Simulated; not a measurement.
# The cost of calculations on C6H10Cl

C6H10Cl (SMILES C[C+]1CCC(Cl)C1) has 17 atoms, and is taken here with a charge of +1 and with spin multiplicity 3, which need not be its ground state. A run at the PBE0/def2-SVPD level (227 basis functions) needed 35 s, on 4 threads of an Arm Neoverse V2.

Neighbour distances: C–Cl 1.81 Å, C–C 1.46 to 1.54 Å, C–H 1.10 to 1.12 Å. Single point, computed with an electronic-structure code. Settings: def2-SVPD (227 functions); unrestricted. PBE0 took 35 s on 4 threads of an Arm Neoverse V2. Result: energy −693.69517 hartree.

Another geometry was used too. Neighbour distances: C–Cl 1.81 Å, C–C 1.45 to 1.54 Å, C–H 1.09 to 1.10 Å. Single point, computed with an electronic-structure code. Settings: def2-SVP (152 functions); unrestricted; no search from other starts. r²SCAN-D4 took 4.5 s on 4 threads of an Arm Neoverse V2. Result: energy −693.95020 hartree.

The PBE0/def2-SVPD run was launched with `dft run input.yaml --threads 4 --pin off --max-ram 7830MiB --events-out events.jsonl --progress --plain --runs-dir runs`.

Each time is the wall time of a single run on a shared host, where other jobs can slow it. The times of the program are those of a development build of December 2026. Unless noted, its times include a search for a lower state from other starts. The results hold for the settings shown, and need not be converged.
